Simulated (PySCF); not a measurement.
# The cost of calculations on C5H4O2

C5H4O2 (SMILES O=c1cccco1) has 11 atoms, and is taken here as neutral and with spin multiplicity 1. An NMR calculation at the PBE0/pcSseg-1 level (139 basis functions) needed 30 s in PySCF, on 1 thread of an Intel Xeon at 2.5 GHz. Every run below took under a minute.

Neighbour distances: C–O 1.20 to 1.40 Å, C–C 1.35 to 1.45 Å, C–H 1.09 Å. TDDFT calculation with polarisability, run with PySCF 2.14.0 (with in-house routines). Settings: def2-SVPD (178 functions); density fitting; continuum solvent, methanol. CAM-B3LYP (6 singlets) took 53 s on 1 thread of an Intel Xeon at 2.5 GHz. Result: lowest singlet excitation 4.60 eV, HOMO–LUMO gap 7.60 eV.

The geometry is the same as above. NMR calculation, computed with PySCF 2.14.0 (with in-house routines). Settings: pcSseg-1 (139 functions); density fitting; continuum solvent, methanol. PBE0 took 30 s on 1 thread of an Intel Xeon at 2.5 GHz. Result: mean C shielding 42.3 ppm, mean H shielding 24.11 ppm, HOMO–LUMO gap 5.31 eV.

Each time is the wall time of a single run on a host shared with other jobs, which makes it rough. The results hold for the settings shown, and need not be converged.
